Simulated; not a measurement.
# TaSe2: results and run times by method

The system is a crystal of composition TaSe2. A run at the B3LYP level (3 atoms, 5×5×5 k mesh) needed 33 s, on one NVIDIA H100 GPU and 2 threads of an AMD EPYC 7R13 (Zen 3). Every run below took under five minutes.

Cell: 3 atoms, space group R-3m, edges of 6.704 Å, angles of 29.7°, 21.84 Å³ per atom. Single points with forces and stress, computed with an electronic-structure code. Settings: no spin polarisation.

| Method | Basis | k mesh | Gap (eV) | Pressure (GPa) | Largest force (eV/Å) | Wall time | Hardware | Notes |
| --- | --- | --- | --- | --- | --- | --- | --- | --- |
| PBE | all-electron LAPW | 5×5×5 | none | 8.9 | 1.039 | 8.9 s | 2 threads, Intel Xeon Platinum 8559C (Emerald Rapids) |  |
| r²SCAN | PAW, 500 eV | 9×9×9 | none | 7.2 | 0.840 | 28 s | 2 threads, Intel Xeon at 2.5 GHz (Skylake/Cascade Lake) | also bands on a path |
| HF | PAW, 420 eV | 5×5×5 | none | 14.0 | 0.782 | 49 s | 1 × NVIDIA H100 + 2 threads, AMD EPYC 7R13 (Zen 3) |  |
| B3LYP | PAW, 420 eV | 5×5×5 | none | 11.5 | 0.955 | 33 s | 1 × NVIDIA H100 + 2 threads, AMD EPYC 7R13 (Zen 3) |  |
| HSE06 | PAW, 420 eV | 5×5×5 | none | 6.5 | 0.703 | 89 s | 1 × NVIDIA H100 + 2 threads, AMD EPYC 7R13 (Zen 3) | also bands on a path |

No ratio to PBE is drawn for r²SCAN, B3LYP or HSE06, since the runs differ in hardware and settings. The forces show that the atoms are well away from equilibrium.

Starting cell: 3 atoms, space group R-3m, edges of 6.711 Å, angles of 29.7°, 21.84 Å³ per atom. Relaxations at fixed volume, run with an electronic-structure code. Further output: populations. Settings: an 8×8×8 k mesh; spin-polarised; started from an earlier run. Each run used 4 threads of an Arm Neoverse V1.

| Method | Basis | Gap (eV) | Net moment (μB) | Wall time |
| --- | --- | --- | --- | --- |
| LDA | PAW, 420 eV | none | 0.00 | 17 s |
| r²SCAN-D4 | PAW, 500 eV | none | 0.17 | 75 s |

No ratio is drawn from the two times, since the runs differ in settings.

The r²SCAN-D4 run was launched with `dft run input.yaml --threads 4 --pin off --max-ram 8192MiB --backend cpu --events-out ev --progress --plain --runs-dir out`.

Times are wall-clock times, each measured once on a host shared with other jobs, which makes it rough. Other jobs may have used the GPU too. The times of the program are those of a development build of December 2026. With spin, its times can include a search for a lower state. Some runs may not have reached the lowest state. The results hold for the settings shown, and need not be converged.
